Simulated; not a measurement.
# The cost of calculations on CuSnSiH

CuSnSiH (SMILES [Cu][Si]#[SnH]) has 4 atoms, and is taken here as neutral and with spin multiplicity 1. A run at the r²SCAN-D4/def2-SVP level (80 basis functions) needed 5.4 s, on 1 thread of an Arm Neoverse V1.

Neighbour distances: Sn–Si 2.41 Å, Cu–Si 2.24 Å, Sn–H 1.81 Å. Single points, computed with an electronic-structure code. Each run used 1 thread of an Arm Neoverse V1.
- r²SCAN-D4 (def2-SVP, 80 functions; no search from other starts; core potential): 5.4 s; energy −2144.55286 hartree
- HF (STO-3G, 55 functions): 16 s; energy −7869.66933 hartree

No cost ratio is given, since the runs differ in settings.

The r²SCAN-D4/def2-SVP run was launched with `dft run input.yaml --threads 1 --pin off --max-ram 2610MiB --events-out events.jsonl --progress --plain --runs-dir runs`.

Times are wall-clock times, each measured once on a shared host, where other jobs can slow it. The program was a development build of December 2026, and later builds may differ in speed. Unless noted, its times include a search for a lower state from other starts. The results hold for the settings shown, and need not be converged.
